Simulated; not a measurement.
How long does PBE0 take for NbF4?

NbF4 has 5 atoms, and is taken here with a charge of +1 and with spin multiplicity 1. A run at the PBE0-D4/def2-TZVP level (164 basis functions) took 1.3 s, on 4 threads of an Arm Neoverse V1. Every run below took under ten seconds.

Neighbour distances: Nb–F 1.86 Å. Single points, run with an electronic-structure code. Settings: def2-TZVP (164 functions); no search from other starts; core potential. Each one ran with 4 threads of an Arm Neoverse V1.

Method   Energy (hartree)  HOMO–LUMO gap (eV)  Wall time  Notes
LDA      −453.83161        5.00                0.65 s     started from an earlier run
PBE-D4   −456.12927        5.01                1.1 s      started from an earlier run
PBE0-D4  −456.05199        7.68                1.3 s

No ratio to PBE-D4 is drawn for PBE0-D4, since the runs differ in settings.

The PBE0-D4 run was launched with:
    dft run in.yaml --threads 4 --pin off --events-out ev --progress --plain --max-ram 4787MiB

Each time is the wall time of a single run on a shared host, where other jobs can slow it. The times of the program are those of a development build of December 2026. The results hold for the settings shown, and need not be converged.
